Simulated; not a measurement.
# GaAlCl: results and run times by method

GaAlCl has 3 atoms, and is taken here with a charge of +1 and with spin multiplicity 1. A run at the CCSDT(Q)/cc-pVDZ level (63 basis functions) needed 9.0 s, on 1 thread of an Arm Neoverse V2.

Neighbour distances: Ga–Al 2.70 Å, Al–Cl 2.13 Å. Single points, run with an electronic-structure code. Each run used 1 thread of an Arm Neoverse V2.

| Method | Basis | Energy (hartree) | Correlation energy (hartree) | HOMO–LUMO gap (eV) | Wall time | Notes |
| --- | --- | --- | --- | --- | --- | --- |
| PBE | cc-pVDZ (63 functions) | −2626.64314 | – | 2.53 | 1.4 s |  |
| r²SCAN | cc-pVDZ (63 functions) | −2627.17419 | – | – | 3.4 s |  |
| HF | cc-pVDZ (63 functions) | −2624.47248 | – | 8.52 | 1.2 s | also forces |
| B3LYP | cc-pVDZ (63 functions) | −2627.34470 | – | – | 1.9 s |  |
| PBE0 | cc-pVDZ (63 functions) | −2626.73786 | – | 4.10 | 1.8 s |  |
| ωB97M-V | cc-pVDZ (63 functions) | −2627.12601 | – | 7.79 | 8.0 s |  |
| PBE-QIDH | cc-pVDZ (63 functions) | −2626.13912 | – | – | 3.0 s | 24 frozen orbitals |
| MP2 | 6-31G (55 functions) | −2624.36568 | −0.26264 | – | 1.3 s | 19 frozen orbitals; also forces |
| RPA@PBE | cc-pVDZ (63 functions) | −2624.82130 | −0.37982 | – | 4.3 s | 24 frozen orbitals |
| CCSD(T) | cc-pVDZ (63 functions) | −2624.72280 | −0.25032 | – | 2.0 s | 24 frozen orbitals |
| BCCD(T) | cc-pVDZ (63 functions) | −2624.72285 | −0.25037 | – | 2.1 s | 24 frozen orbitals |
| CCSDT(Q) | cc-pVDZ (63 functions) | −2624.72432 | −0.25184 | – | 9.0 s | 24 frozen orbitals |

At the same numerical settings on the same kind of machine, RPA@PBE/cc-pVDZ took about 3.0 times as long as PBE/cc-pVDZ, CCSD(T)/cc-pVDZ about 1.4 times and CCSDT(Q)/cc-pVDZ about 6.3 times. No ratio to PBE/cc-pVDZ is drawn for MP2/6-31G, since the runs differ in settings. CCSDT(Q)/cc-pVDZ lies 1.52 millihartree below CCSD(T)/cc-pVDZ.

The CCSDT(Q)/cc-pVDZ run was launched with `dft run in.yaml --threads 1 --pin off --events-out ev --progress --plain --max-ram 2393MiB`.

Each time is the wall time of a single run on a host shared with other jobs, which makes it rough. The times of the program are those of a development build of December 2026. Unless noted, its times include a search for a lower state from other starts. Results belong to these settings; their convergence is not shown here.
